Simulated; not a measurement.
# AlBH2Cl: results and run times by method

AlBH2Cl has 5 atoms, and is taken here as neutral and with spin multiplicity 2. A run at the CCSD(T)/def2-TZVPP level (143 basis functions) took 54 s, on 2 threads of an Arm Neoverse V1. Every run below took under a minute.

Neighbour distances: B–Cl 2.32 Å, Al–B 2.13 Å, Cl–H 1.29 Å, B–H 1.20 Å. Single points, computed with an electronic-structure code. Settings: def2-TZVPP (143 functions); unrestricted. Each one ran with 2 threads of an Arm Neoverse V1.

| Method | Energy (hartree) | Correlation energy (hartree) | Wall time | Notes |
| --- | --- | --- | --- | --- |
| PBE-D4 | −728.20726 | – | 7.5 s |  |
| r²SCAN-D4 | −728.49150 | – | 23 s |  |
| B3LYP-D4 | −728.62251 | – | 6.5 s |  |
| PBE0-D4 | −728.27052 | – | 9.0 s |  |
| ωB97M-V | −728.51239 | – | 16 s |  |
| CCSD(T) | −727.57314 | −0.40617 | 54 s | 11 frozen orbitals |

No ratio to PBE-D4 is drawn for the higher levels, because of different settings or searches for a lower state. ⟨S²⟩ of the unrestricted determinant reaches 1.03, against 0.75 for a pure spin state. The T1 diagnostic reaches 0.057, so coupled cluster is less dependable here than usual.

The CCSD(T) run was launched with `dft run in.yaml --threads 2 --pin off --events-out ev --progress --plain --max-ram 4352MiB`.

Times are wall-clock times, each measured once on a shared host, where other jobs can slow it. The times of the program are those of a development build of December 2026. Unless noted, its times include a search for a lower state from other starts. Results belong to these settings; their convergence is not shown here.
